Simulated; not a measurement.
# How long does PBE0 take for CH2AlBCuI?

CH2AlBCuI has 7 atoms, and is taken here as neutral and with spin multiplicity 3, which need not be its ground state. A run at the PBE0/def2-TZVPD level (242 basis functions) needed 1.7 min, on 2 threads of an Arm Neoverse V1.

Neighbour distances include: Cu–I 2.62 Å, Al–I 2.65 Å, Cu–Al 2.61 Å, Cu–C 1.98 Å. Single point, run with an electronic-structure code. Settings: def2-TZVPD (242 functions); unrestricted; core potential. PBE0 took 1.7 min on 2 threads of an Arm Neoverse V1. Result: energy −2244.34896 hartree.

Another geometry was used too. Neighbour distances include: Cu–I 2.63 Å, Al–I 2.68 Å, Cu–Al 2.63 Å, Cu–C 2.06 Å. Single point, run with an electronic-structure code. Settings: def2-SVP (113 functions); unrestricted; no search from other starts; core potential. r²SCAN-D4 took 8.1 s on 2 threads of an Arm Neoverse V1. Result: energy −2244.42587 hartree.

The PBE0/def2-TZVPD run was launched with `dft run input.yaml --threads 2 --pin off --max-ram 4350MiB --events-out events.jsonl --progress --plain --runs-dir runs`.

Times are wall-clock times, each measured once on a host shared with other jobs, which makes it rough. The times of the program are those of a development build of December 2026. Unless noted, its times include a search for a lower state from other starts. Results belong to these settings; their convergence is not shown here.
